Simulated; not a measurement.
# How long does CCSD(T) take for C3H6BrNSi2?

C3H6BrNSi2 has 13 atoms, and is taken here as neutral and with spin multiplicity 1. A run at the CCSD(T)/def2-SVP level (154 basis functions) took 41 s, on 4 threads of an Arm Neoverse V2.

Neighbour distances include: Si–Br 2.25 Å, Si–Si 2.64 Å, Si–C 1.86 to 1.91 Å, C–N 1.17 Å. Single points, computed with an electronic-structure code. Each run used 4 threads of an Arm Neoverse V2.
- MP2 (def2-TZVPP, 340 functions; 23 frozen orbitals): 12 s; energy −3323.16781 hartree, correlation energy −1.18510 hartree
- CCSD(T) (def2-SVP, 154 functions; 23 frozen orbitals): 41 s; energy −3322.31949 hartree, correlation energy −1.05738 hartree

No cost ratio is given, since the runs differ in settings.

Another geometry was used too. Neighbour distances include: Si–Br 2.23 Å, Si–Si 2.74 Å, Si–C 1.86 to 1.92 Å, C–N 1.15 Å. Single point, computed with an electronic-structure code. Settings: def2-SVP (154 functions); no search from other starts. r²SCAN-D4 took 2.5 s on 4 threads of an Arm Neoverse V2. Result: energy −3325.09250 hartree.

The CCSD(T)/def2-SVP run was launched with `dft run input.yaml --threads 4 --pin off --max-ram 7830MiB --events-out events.jsonl --progress --plain --runs-dir runs`.

Each time is the wall time of a single run on a host shared with other jobs, which makes it rough. The program was a development build of December 2026, and later builds may differ in speed. Unless noted, its times include a search for a lower state from other starts. The results hold for the settings shown, and need not be converged.
